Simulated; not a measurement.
# Ge3Se2: results and run times by method

Ge3Se2 has 5 atoms, and is taken here with a charge of +1 and with spin multiplicity 2. A run at the PBE0-D4/def2-TZVP level (240 basis functions) took 29 s, on 4 threads of an Arm Neoverse V2. Every run below took under a minute.

Neighbour distances: Ge–Se 2.49 to 2.63 Å, Ge–Ge 2.64 Å. Single points, run with an electronic-structure code. Settings: def2-TZVP (240 functions); unrestricted; no search from other starts. Each one ran with 4 threads of an Arm Neoverse V2.

| Method | Energy (hartree) | Wall time | Notes |
| --- | --- | --- | --- |
| PBE-D4 | −11032.35871 | 20 s | started from an earlier run |
| r²SCAN-D4 | −11033.93647 | 29 s | started from an earlier run |
| PBE0-D4 | −11032.64713 | 29 s |  |

No ratio to PBE-D4 is drawn for r²SCAN-D4 or PBE0-D4, because of different settings or a start from an earlier run.

The PBE0-D4 run was launched with `dft run in.yaml --threads 4 --pin off --events-out ev --progress --plain --max-ram 4787MiB`.

Times are wall-clock times, each measured once on a host shared with other jobs, which makes it rough. The program was a development build of December 2026, and later builds may differ in speed. Results belong to these settings; their convergence is not shown here.
